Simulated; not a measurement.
# How long does CCSD(T) take for C2H5FSeSi?

C2H5FSeSi (SMILES C=C(F)[SiH2][SeH]) has 10 atoms, and is taken here as neutral and with spin multiplicity 1. A run at the CCSD(T)/def2-TZVPP level (253 basis functions) needed 4.4 min, on 4 threads of an Arm Neoverse V1. Every run below took under five minutes.

Neighbour distances include: Si–Se 2.27 Å, Si–C 1.87 Å, C–F 1.35 Å, C–C 1.32 Å. Single points, run with an electronic-structure code. Each run used 4 threads of an Arm Neoverse V1.

| Method | Basis | Energy (hartree) | Correlation energy (hartree) | HOMO–LUMO gap (eV) | Dipole (D) | Wall time | Notes |
| --- | --- | --- | --- | --- | --- | --- | --- |
| PBE-D4 | def2-TZVPP (253 functions) | −2869.48739 | – | 4.31 | 1.67 | 3.0 s | also forces |
| r²SCAN-D4 | def2-TZVPP (253 functions) | −2870.06681 | – | 4.77 | 1.82 | 6.5 s | also forces |
| PBE0-D4 | def2-TZVPP (253 functions) | −2869.59970 | – | 6.37 | – | 4.0 s |  |
| ωB97M-V | def2-TZVPP (253 functions) | −2869.97030 | – | 10.53 | 1.88 | 15 s | also forces |
| ωB97X-V | def2-TZVPP (253 functions) | −2869.86724 | – | 10.83 | – | 10 s |  |
| B2PLYP | def2-TZVPP (253 functions) | −2869.56519 | – | – | – | 7.5 s | 17 frozen orbitals |
| MP2 | def2-QZVPP (480 functions) | −2868.33062 | −1.31921 | – | – | 30 s | 17 frozen orbitals |
| CCSD(T) | def2-TZVPP (253 functions) | −2867.98608 | −1.03881 | – | – | 4.4 min | 17 frozen orbitals |

At the same numerical settings on the same kind of machine, r²SCAN-D4/def2-TZVPP took about 2.2 times as long as PBE-D4/def2-TZVPP, and ωB97M-V/def2-TZVPP about 5.0 times. No ratio to PBE-D4/def2-TZVPP is drawn for the other higher levels, since the runs differ in settings.

The CCSD(T)/def2-TZVPP run was launched with `dft run in.yaml --threads 4 --pin off --events-out ev --progress --plain --max-ram 10444MiB`.

Times are wall-clock times, each measured once on a shared host, where other jobs can slow it. The program was a development build of December 2026, and later builds may differ in speed. Unless noted, its times include a search for a lower state from other starts. Results belong to these settings; their convergence is not shown here.
